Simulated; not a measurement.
# Ti4N3O: results and run times by method

The system is a crystal of composition Ti4N3O. A run at the r²SCAN level (8 atoms, 10×10×10 k mesh) finished in 40 s, on 4 threads of an Intel Xeon Platinum 8259CL (Cascade Lake).

Cell: 8 atoms, space group Pm-3m, edges of 4.254 Å, angles of 90°, 9.63 Å³ per atom. Single points with forces and stress, run with an electronic-structure code. Settings: no spin polarisation. Hardware for each run: 4 threads of an Intel Xeon Platinum 8259CL (Cascade Lake).
- PBE (plane waves to 420 eV with PAW; 6×6×6 mesh): 1.7 s; no gap, pressure −0.1 GPa
- r²SCAN (plane waves to 500 eV with PAW; 10×10×10 mesh; also bands on a path, DOS, Bader charges, populations and fields on a grid): 40 s; no gap, pressure −3.2 GPa

No cost ratio is given, since the runs differ in settings.

The r²SCAN run was launched with `dft run input.yaml --threads 4 --pin off --max-ram 8192MiB --backend cpu --events-out ev --progress --plain --runs-dir out`.

Each time is the wall time of a single run on a shared host, where other jobs can slow it. The program was a development build of December 2026, and later builds may differ in speed. The results hold for the settings shown, and need not be converged.
